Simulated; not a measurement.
# What PBE and r²SCAN cost for VTeSe4

The system is a crystal of composition VTeSe4. A run at the r²SCAN level (6 atoms, 12×12×4 k mesh) took 3.6 min, on 1 thread of an Intel Xeon Gold 6455B (Sapphire Rapids). Every run below took under five minutes.

Starting cell: 6 atoms, space group P-6m2, edges of 3.510, 3.510 and 14.003 Å, angles of 90°, 90° and 120°, 24.90 Å³ per atom. Relaxation of cell and atoms, run with an electronic-structure code. Further output: populations. Settings: plane waves to 420 eV with PAW; a 4×4×1 k mesh; spin-polarised. PBE took 26 s on 1 thread of an Intel Xeon Gold 6455B (Sapphire Rapids). Result: relaxed volume 26.58 Å³/atom, gap 0.19 eV, net moment 1.01 μB.

Another cell: 6 atoms, space group P-6m2, edges of 3.545, 3.545 and 13.831 Å, angles of 90°, 90° and 120°, 25.09 Å³ per atom. Single point with forces, stress and populations, computed with an electronic-structure code. Settings: plane waves to 500 eV with PAW; a 12×12×4 k mesh; spin-polarised. r²SCAN took 3.6 min on 1 thread of an Intel Xeon Gold 6455B (Sapphire Rapids). Result: no gap, pressure −0.7 GPa, largest force 0.245 eV/Å, net moment 1.10 μB.

The r²SCAN run was launched with `dft run input.yaml --threads 1 --pin off --max-ram 2560MiB --backend cpu --events-out ev --progress --plain --runs-dir out`.

Times are wall-clock times, each measured once on a shared host, where other jobs can slow it. The program was a development build of December 2026, and later builds may differ in speed. With spin, its times can include a search for a lower state. Gaps are read on the k mesh, which can miss the band edges. Some runs may not have reached the lowest state. Results belong to these settings; their convergence is not shown here.
